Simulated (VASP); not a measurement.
# The cost of calculations on CmCd2

The system is a crystal of composition CmCd2. A run at the r²SCAN level (3 atoms, 8×8×10 k mesh) needed 30 min in VASP, with 1 MPI rank on an Intel Xeon (Emerald Rapids).

Cell: 3 atoms, space group P6/mmm, edges of 5.066, 5.066 and 3.416 Å, angles of 90°, 90° and 120°, 25.31 Å³ per atom. Single points with forces and stress, computed with VASP 6.6.1. Settings: an 8×8×10 k mesh.
- PBE (plane waves to 500 eV with PAW (Cd, Cm); no spin polarisation): 2.1 min with 1 MPI rank on an Intel Xeon; no gap, pressure −4.2 GPa
- r²SCAN (plane waves to 800 eV with PAW (Cd, Cm); spin-polarised; also populations and fields on a grid): 30 min with 1 MPI rank on an Intel Xeon (Emerald Rapids); no gap, pressure −1.3 GPa, net moment 7.60 μB

No cost ratio is given, since the runs differ in hardware and settings. The time of r²SCAN includes a first step with PBE, which took 12 min.

Each step of the r²SCAN run was launched with `mpirun -np 1 vasp_std > vasp.out`.

Times are wall-clock times, each measured once on a host shared with other jobs, which makes it rough. Some runs may not have reached the lowest state. The results hold for the settings shown, and need not be converged.
